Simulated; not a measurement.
# C2H5B2Na: results and run times by method

C2H5B2Na has 10 atoms, and is taken here as neutral and with spin multiplicity 1. A run at the r²SCAN-D4/def2-SVP level (96 basis functions) finished in 2.1 s, on 2 threads of an Arm Neoverse V1. Every run below took under ten seconds.

Neighbour distances include: Na–C 2.75 to 3.01 Å, Na–B 2.34 to 2.35 Å, C–C 1.50 Å, B–C 1.48 to 1.76 Å. Single points, computed with an electronic-structure code. Hardware for each run: 2 threads of an Arm Neoverse V1.

| Method | Basis | Energy (hartree) | Wall time | Notes |
| --- | --- | --- | --- | --- |
| r²SCAN-D4 | def2-SVP (96 functions) | −290.89503 | 2.1 s | no search from other starts |
| HF | STO-3G (34 functions) | −286.26100 | 0.14 s |  |

No ratio is drawn from the two times, since the runs differ in settings.

The r²SCAN-D4/def2-SVP run was launched with `dft run input.yaml --threads 2 --pin off --max-ram 4350MiB --events-out events.jsonl --progress --plain --runs-dir runs`.

Times are wall-clock times, each measured once on a host shared with other jobs, which makes it rough. The times of the program are those of a development build of December 2026. Unless noted, its times include a search for a lower state from other starts. The results hold for the settings shown, and need not be converged.
